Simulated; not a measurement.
RaRh2Si2 at 2 levels of theory: results, times and hardware

The system is a crystal of composition RaRh2Si2. A run at the r²SCAN level (5 atoms, 6×6×6 k mesh) needed 29 s, on 4 threads of an Arm Neoverse N1. Every run below took under a minute.

Cell: 5 atoms, space group I4/mmm, edges of 6.993 Å, angles of 145.6°, 145.6° and 49.5°, 21.78 Å³ per atom. Single points with forces, stress, DOS, populations and fields on a grid, computed with an electronic-structure code. Settings: plane waves to 600 eV with PAW; a 6×6×6 k mesh; no spin polarisation. Each one ran with 4 threads of an Arm Neoverse N1.

Method  Gap (eV)  Pressure (GPa)  Largest force (eV/Å)  Wall time
PBE     none      0.0             0.015                 14 s
r²SCAN  none      −1.5            0.354                 29 s

With matching settings and hardware, r²SCAN took about 2.0 times as long as PBE.

The r²SCAN run was launched with:
    dft run input.yaml --threads 4 --pin off --max-ram 8192MiB --backend cpu --events-out ev --progress --plain --runs-dir out

Each time is the wall time of a single run on a host shared with other jobs, which makes it rough. The times of the program are those of a development build of December 2026. Results belong to these settings; their convergence is not shown here.
